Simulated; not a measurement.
# What PBE and PBE0 cost for C30H20N6

C30H20N6 has 56 atoms, and is taken here with a charge of −1 and with spin multiplicity 2. A run at the PBE0-D4/def2-SVP level (604 basis functions) took 18 s, on one NVIDIA H100 GPU and 2 threads of an AMD EPYC 7R13 (Zen 3). Every run below took under a minute.

Neighbour distances: C–N 1.33 to 1.35 Å, C–C 1.39 to 1.48 Å, C–H 1.10 to 1.11 Å. Single points, computed with an electronic-structure code. Settings: def2-SVP (604 functions); unrestricted; no search from other starts; density fitting. Hardware for each run: one NVIDIA H100 GPU and 2 threads of an AMD EPYC 7R13 (Zen 3).

| Method | Energy (hartree) | Wall time | Notes |
| --- | --- | --- | --- |
| PBE-D4 | −1481.04928 | 20 s | started from an earlier run |
| PBE0-D4 | −1481.11591 | 18 s |  |

No cost ratio is given, since the runs differ in settings.

The PBE0-D4 run was launched with `dft run in.yaml --threads 2 --pin off --events-out ev --progress --plain --max-ram 32768MiB --backend cuda --devices 0, --max-vram 18GiB`.

Times are wall-clock times, each measured once on a shared host, where other jobs can slow it. Other jobs may have used the GPU too. The times of the program are those of a development build of December 2026. The results hold for the settings shown, and need not be converged.
